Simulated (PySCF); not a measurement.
# How long does PBE0 take for C7H9?

C7H9 (SMILES C[C+]1C=CCC=C1) has 16 atoms, and is taken here with a charge of +1 and with spin multiplicity 1. An NMR calculation at the PBE0/pcSseg-1 level (164 basis functions) needed 19 s in PySCF, on 1 thread of an Arm Neoverse V1.

Neighbour distances: C–C 1.36 to 1.48 Å, C–H 1.09 to 1.11 Å. NMR calculation, computed with PySCF 2.14.0 (with in-house routines). Settings: pcSseg-1 (164 functions); density fitting. PBE0 took 19 s on 1 thread of an Arm Neoverse V1. Result: mean C shielding 49.0 ppm, mean H shielding 25.20 ppm, HOMO–LUMO gap 4.97 eV.

Neighbour distances: C–C 1.36 to 1.48 Å, C–H 1.09 to 1.11 Å. Single point, computed with PySCF 2.14.0 (with in-house routines). Settings: def2-TZVP (271 functions); density fitting. ωB97X-D3(BJ) took 20 s on 1 thread of an Intel Xeon Platinum 8375C (Ice Lake). Result: energy −272.11298 hartree, HOMO–LUMO gap 9.21 eV.

Times are wall-clock times, each measured once on a shared host, where other jobs can slow it. Results belong to these settings; their convergence is not shown here.
